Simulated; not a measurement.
# Timings for Ge2PH: PBE, CCSDT(Q) and more

Ge2PH has 4 atoms, and is taken here as neutral and with spin multiplicity 3, which need not be its ground state. A run at the CCSDT(Q)/cc-pVDZ level (77 basis functions) took 9.0 min, on 1 thread of an Arm Neoverse N1. Every run below took under ten minutes.

Neighbour distances: Ge–Ge 2.39 Å, Ge–P 2.21 to 2.30 Å, Ge–H 1.54 Å. Single points, run with an electronic-structure code. Settings: cc-pVDZ (77 functions); unrestricted. Hardware for each run: 1 thread of an Arm Neoverse N1.

| Method | Energy (hartree) | Correlation energy (hartree) | Wall time | Notes |
| --- | --- | --- | --- | --- |
| LDA | −4488.24165 | – | 21 s |  |
| PBE | −4495.03676 | – | 47 s |  |
| B97M-V | −4494.94060 | – | 3.4 min |  |
| r²SCAN | −4495.76964 | – | 2.2 min |  |
| HF | −4491.91107 | – | 34 s |  |
| B3LYP | −4495.91954 | – | 52 s |  |
| PBE0 | −4495.16584 | – | 24 s |  |
| ωB97M-V | −4495.56109 | – | 87 s |  |
| B2PLYP | −4494.84307 | – | 25 s | 33 frozen orbitals |
| MP2 | −4492.15782 | −0.24675 | 63 s | 33 frozen orbitals; also forces |
| RPA@PBE | −4492.32510 | −0.46569 | 55 s | 33 frozen orbitals |
| CCSD(T) | −4492.21233 | −0.30126 | 4.1 min | 33 frozen orbitals |
| CCSDT(Q) | −4492.21610 | −0.30503 | 9.0 min | 33 frozen orbitals |

No ratio to PBE is drawn for the higher levels, because of different settings or searches for a lower state. ⟨S²⟩ of the unrestricted determinant reaches 2.31, against 2.00 for a pure spin state. CCSDT(Q) lies 3.77 millihartree below CCSD(T). The T1 diagnostic reaches 0.050, so coupled cluster is less dependable here than usual.

The CCSDT(Q) run was launched with `dft run in.yaml --threads 1 --pin off --events-out ev --progress --plain --max-ram 2393MiB`.

Each time is the wall time of a single run on a shared host, where other jobs can slow it. The times of the program are those of a development build of December 2026. Unless noted, its times include a search for a lower state from other starts. Results belong to these settings; their convergence is not shown here.
